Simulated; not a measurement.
How long does r²SCAN take for C2H3NOSe?

C2H3NOSe has 8 atoms, and is taken here as neutral and with spin multiplicity 1. A run at the r²SCAN-D4/def2-SVP level (103 basis functions) needed 0.64 s, on 2 threads of an AMD EPYC 9R45 (Zen 5). Every run below took under ten seconds.

Neighbour distances include: Se–O 1.58 Å, N–Se 1.95 Å, C–Se 1.94 to 2.40 Å, C–N 1.38 Å. Single points, run with an electronic-structure code. Each one ran with 2 threads of an AMD EPYC 9R45 (Zen 5).

Method     Basis                     Energy (hartree)  Wall time  Notes
r²SCAN-D4  def2-SVP (103 functions)  −2608.85426       0.64 s     no search from other starts
HF         STO-3G (41 functions)     −2577.42332       0.12 s

No cost ratio is given, since the runs differ in settings.

The r²SCAN-D4/def2-SVP run was launched with:
    dft run input.yaml --threads 2 --pin off --max-ram 4350MiB --events-out events.jsonl --progress --plain --runs-dir runs

Each time is the wall time of a single run on a shared host, where other jobs can slow it. The times of the program are those of a development build of December 2026. Unless noted, its times include a search for a lower state from other starts. Results belong to these settings; their convergence is not shown here.
